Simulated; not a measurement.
# Timings for C3H7F2In: HF and r²SCAN

C3H7F2In has 13 atoms, and is taken here as neutral and with spin multiplicity 1. A run at the r²SCAN-D4/def2-SVP level (131 basis functions) needed 3.3 s, on 2 threads of an Arm Neoverse V1. Every run below took under ten seconds.

Neighbour distances include: In–F 2.49 Å, In–C 2.35 Å, C–F 1.37 to 1.50 Å, C–C 1.52 Å. No bond of normal length joins C2H5F and CH2FIn, which come within 2.97 Å. Single points, run with an electronic-structure code. Each run used 2 threads of an Arm Neoverse V1.

| Method | Basis | Energy (hartree) | HOMO–LUMO gap (eV) | Wall time | Notes |
| --- | --- | --- | --- | --- | --- |
| r²SCAN-D4 | def2-SVP (131 functions) | −507.96955 | 2.97 | 3.3 s | no search from other starts; core potential |
| HF | STO-3G (59 functions) | −5995.15019 | – | 0.62 s |  |

No ratio is drawn from the two times, since the runs differ in settings.

The r²SCAN-D4/def2-SVP run was launched with `dft run input.yaml --threads 2 --pin off --max-ram 6090MiB --events-out events.jsonl --progress --plain --runs-dir runs`.

Each time is the wall time of a single run on a shared host, where other jobs can slow it. The times of the program are those of a development build of December 2026. Unless noted, its times include a search for a lower state from other starts. The results hold for the settings shown, and need not be converged.
